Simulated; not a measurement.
# C3H9GaO3 at 11 levels of theory: results, times and hardware

C3H9GaO3 (SMILES C[O][Ga]([O]C)[O]C) has 16 atoms, and is taken here as neutral and with spin multiplicity 1. A run at the CCSD(T)/def2-TZVPP level (360 basis functions) finished in 25 s, on one NVIDIA H100 GPU and 2 threads of an AMD EPYC 7R13 (Zen 3). Every run below took under a minute.

Neighbour distances: Ga–O 1.77 Å, C–O 1.41 Å, C–H 1.10 Å. Single points, run with an electronic-structure code. Hardware for each run: one NVIDIA H100 GPU and 2 threads of an AMD EPYC 7R13 (Zen 3).

| Method | Basis | Energy (hartree) | Correlation energy (hartree) | HOMO–LUMO gap (eV) | Wall time | Notes |
| --- | --- | --- | --- | --- | --- | --- |
| LDA | def2-TZVPP (360 functions) | −2264.68157 | – | 4.45 | 7.5 s |  |
| BLYP-D4 | def2-TZVPP (360 functions) | −2270.44235 | – | 4.55 | 7.0 s |  |
| B97M-V | def2-TZVPP (360 functions) | −2270.00935 | – | 5.13 | 9.5 s |  |
| r²SCAN-D4 | def2-TZVPP (360 functions) | −2270.25774 | – | 5.24 | 8.5 s | also forces |
| HSE06-D4 | def2-TZVPP (360 functions) | −2269.79693 | – | 6.39 | 4.4 s |  |
| PBE0-D4 | def2-TZVPP (360 functions) | −2269.81525 | – | 7.17 | 7.5 s |  |
| ωB97X-V | def2-TZVPP (360 functions) | −2270.16421 | – | 11.75 | 11 s |  |
| PBE-QIDH | def2-TZVPP (360 functions) | −2269.42807 | – | – | 7.5 s | 15 frozen orbitals |
| MP2 | def2-QZVPP (701 functions) | −2268.72965 | −1.79698 | – | 17 s | 15 frozen orbitals |
| RPA@PBE | def2-TZVPP (360 functions) | −2269.07652 | −2.30653 | – | 6.5 s | 15 frozen orbitals |
| CCSD(T) | def2-TZVPP (360 functions) | −2268.42498 | −1.54984 | – | 25 s | 15 frozen orbitals |

No ratio to LDA/def2-TZVPP is drawn for the higher levels, because of different settings or a GPU on a shared host.

The CCSD(T)/def2-TZVPP run was launched with `dft run in.yaml --threads 2 --pin off --events-out ev --progress --plain --max-ram 32768MiB --backend cuda --devices 0, --max-vram 18GiB`.

Each time is the wall time of a single run on a host shared with other jobs, which makes it rough. Other jobs may have used the GPU too. The program was a development build of December 2026, and later builds may differ in speed. Unless noted, its times include a search for a lower state from other starts. Results belong to these settings; their convergence is not shown here.
